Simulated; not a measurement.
# Timings for NbPb31Se32: PBEsol and HSE06

The system is a supercell of composition NbPb31Se32 with a charge of +3 per cell. A run at the HSE06 level (64 atoms, 1×1×1 shifted k mesh) finished in 58 s, on one NVIDIA GB200 GPU and 8 threads of an Arm Neoverse V2. Every run below took under a minute.

Cell: 64 atoms, edges of 12.200 Å, angles of 90°, 28.37 Å³ per atom. Single point with forces, populations and analysis of states, computed with an electronic-structure code. Settings: plane waves to 420 eV with PAW; a 1×1×1 shifted k mesh; no spin polarisation; symmetry off. HSE06 took 58 s on one NVIDIA GB200 GPU and 8 threads of an Arm Neoverse V2. Result: gap 1.33 eV, largest force 0.061 eV/Å.

Starting cell: 64 atoms, edges of 12.200 Å, angles of 90°, 28.37 Å³ per atom. Its atoms' positions may differ from those above. Relaxation of the atoms, run with an electronic-structure code. Further output: populations. Settings: plane waves to 420 eV with PAW; a 1×1×1 shifted k mesh; no spin polarisation; symmetry off. PBEsol took 7.1 s on one NVIDIA GB200 GPU and 8 threads of an Arm Neoverse V2. Result: gap 0.90 eV.

The HSE06 run was launched with `dft run in.yaml --threads 8 --pin off --max-ram 118750MiB --runs-dir r --events-out ev --progress --plain --backend cuda --devices 0, --max-vram 170GiB`.

Times are wall-clock times, each measured once on a host shared with other jobs, which makes it rough. Other jobs may have used the GPU too. The program was a development build of December 2026, and later builds may differ in speed. Gaps lie between the cell's highest filled and lowest empty level on the k mesh. Results belong to these settings; their convergence is not shown here.
